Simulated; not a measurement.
What r²SCAN and CCSD(T) cost for C6H5FO2

C6H5FO2 (SMILES O=c1occcc1CF) has 14 atoms, and is taken here as neutral and with spin multiplicity 1. A run at the CCSD(T)/def2-SVP level (151 basis functions) finished in 62 s, on 4 threads of an Arm Neoverse V1.

Neighbour distances: C–F 1.37 Å, C–O 1.20 to 1.38 Å, C–C 1.35 to 1.49 Å, C–H 1.09 to 1.10 Å. Single points, computed with an electronic-structure code. Hardware for each run: 4 threads of an Arm Neoverse V1.

Method   Basis                       Energy (hartree)  Correlation energy (hartree)  Wall time  Notes
MP2      def2-TZVPP (349 functions)  −481.09988        −1.64320                      13 s       9 frozen orbitals
CCSD(T)  def2-SVP (151 functions)    −480.30081        −1.40558                      62 s       9 frozen orbitals

No ratio is drawn from the two times, since the runs differ in settings.

Another geometry was used too. Neighbour distances: C–F 1.37 Å, C–O 1.21 to 1.37 Å, C–C 1.35 to 1.50 Å, C–H 1.08 to 1.10 Å. Single point, run with an electronic-structure code. Settings: def2-SVP (151 functions); no search from other starts. r²SCAN-D4 took 2.2 s on 4 threads of an Arm Neoverse V1. Result: energy −481.31428 hartree.

The CCSD(T)/def2-SVP run was launched with:
    dft run input.yaml --threads 4 --pin off --max-ram 7830MiB --events-out events.jsonl --progress --plain --runs-dir runs

Times are wall-clock times, each measured once on a host shared with other jobs, which makes it rough. The times of the program are those of a development build of December 2026. Unless noted, its times include a search for a lower state from other starts. The results hold for the settings shown, and need not be converged.
